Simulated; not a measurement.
What PBE and r²SCAN cost for Ti2Re

The system is a crystal of composition Ti2Re. A relaxation of cell and atoms at the r²SCAN level (3 atoms, 12×12×16 k mesh) needed 2.1 min, on 1 thread of an Arm Neoverse V2. Every run below took under five minutes.

Starting cell: 3 atoms, space group P-3m1, edges of 4.373, 4.373 and 2.837 Å, angles of 90°, 90° and 120°, 15.66 Å³ per atom. Relaxations of cell and atoms, run with an electronic-structure code. Settings: no spin polarisation.

Method      Basis        k mesh    Relaxed volume (Å³/atom)  Gap (eV)  Wall time  Hardware
PBE-D3(BJ)  PAW, 420 eV  12×12×16  15.17                     none      85 s       1 thread, Arm Neoverse V2
PBEsol      PAW, 420 eV  10×10×12  15.22                     none      7.8 s      8 threads, Arm Neoverse V2
r²SCAN      PAW, 500 eV  12×12×16  15.60                     none      2.1 min    1 thread, Arm Neoverse V2

No ratio to PBE-D3(BJ) is drawn for r²SCAN, since the runs differ in settings.

The r²SCAN run was launched with:
    dft run input.yaml --threads 1 --pin off --max-ram 2560MiB --backend cpu --events-out ev --progress --plain --runs-dir out

Times are wall-clock times, each measured once on a host shared with other jobs, which makes it rough. The times of the program are those of a development build of December 2026. Results belong to these settings; their convergence is not shown here.
